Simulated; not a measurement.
The cost of calculations on AcAgS2

The system is a crystal of composition AcAgS2. A run at the r²SCAN level (4 atoms, 6×6×6 k mesh) finished in 15 s, on 2 threads of an Arm Neoverse V1. Every run below took under a minute.

Cell: 4 atoms, space group R-3m, edges of 6.427 Å, angles of 40.1°, 24.85 Å³ per atom. Single points with forces, stress and populations, run with an electronic-structure code. Settings: plane waves to 600 eV with PAW; a 6×6×6 k mesh; no spin polarisation. Each run used 2 threads of an Arm Neoverse V1.

Method  Gap (eV)  Pressure (GPa)  Largest force (eV/Å)  Wall time  Notes
LDA     1.64      −5.3            0.061                 7.4 s
PBEsol  1.73      −3.4            0.045                 7.8 s
r²SCAN  2.46      −0.2            0.043                 15 s       also fields on a grid

No ratio to LDA is drawn for r²SCAN, since the runs differ in settings. From LDA to r²SCAN the gap goes from 1.64 to 2.46 eV.

The r²SCAN run was launched with:
    dft run input.yaml --threads 2 --pin off --max-ram 3072MiB --backend cpu --events-out ev --progress --plain --runs-dir out

Each time is the wall time of a single run on a shared host, where other jobs can slow it. The times of the program are those of a development build of December 2026. Gaps are read on the k mesh, which can miss the band edges. The results hold for the settings shown, and need not be converged.
